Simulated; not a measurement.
# C2H8B8 at 7 levels of theory: results, times and hardware

C2H8B8 has 18 atoms, and is taken here with a charge of −2 and with spin multiplicity 1. A run at the RPA@PBE/def2-SVPD level (264 basis functions) took 5.5 s, on 4 threads of an AMD EPYC 9R45 (Zen 5), building on an earlier run.

Neighbour distances include: C–C 1.24 Å, B–C 1.53 Å, B–B 1.63 to 1.91 Å, C–H 1.08 Å. Single points, run with an electronic-structure code. Settings: no search from other starts; started from an earlier run. Each one ran with 4 threads of an AMD EPYC 9R45 (Zen 5).

| Method | Basis | Energy (hartree) | Correlation energy (hartree) | HOMO–LUMO gap (eV) | Wall time | Notes |
| --- | --- | --- | --- | --- | --- | --- |
| PBE-D4 | def2-TZVPD (442 functions) | −279.51399 | – | 1.59 | 5.5 s | also forces |
| r²SCAN-D4 | def2-TZVPD (442 functions) | −279.74959 | – | 2.19 | 6.0 s |  |
| PBE0-D4 | def2-TZVPD (442 functions) | −279.56856 | – | 2.80 | 7.0 s |  |
| r²SCAN0-D4 | def2-TZVPD (442 functions) | −279.73443 | – | 3.18 | 8.5 s |  |
| r²SCANh-D4 | def2-TZVPD (442 functions) | −279.74295 | – | 2.59 | 8.5 s |  |
| MP2 | def2-SVPD (264 functions) | −278.63386 | −1.09881 | – | 3.6 s | 10 frozen orbitals |
| RPA@PBE | def2-SVPD (264 functions) | −279.23379 | −1.76139 | – | 5.5 s | 10 frozen orbitals |

No ratio to PBE-D4/def2-TZVPD is drawn for the higher levels, since the runs differ in settings. The highest filled level lies above zero in at least one run, where the extra charge is then held only by the finite basis.

The RPA@PBE/def2-SVPD run was launched with `dft run in.yaml --threads 4 --pin off --events-out ev --progress --plain --max-ram 8704MiB`.

Times are wall-clock times, each measured once on a shared host, where other jobs can slow it. The program was a development build of December 2026, and later builds may differ in speed. The results hold for the settings shown, and need not be converged.
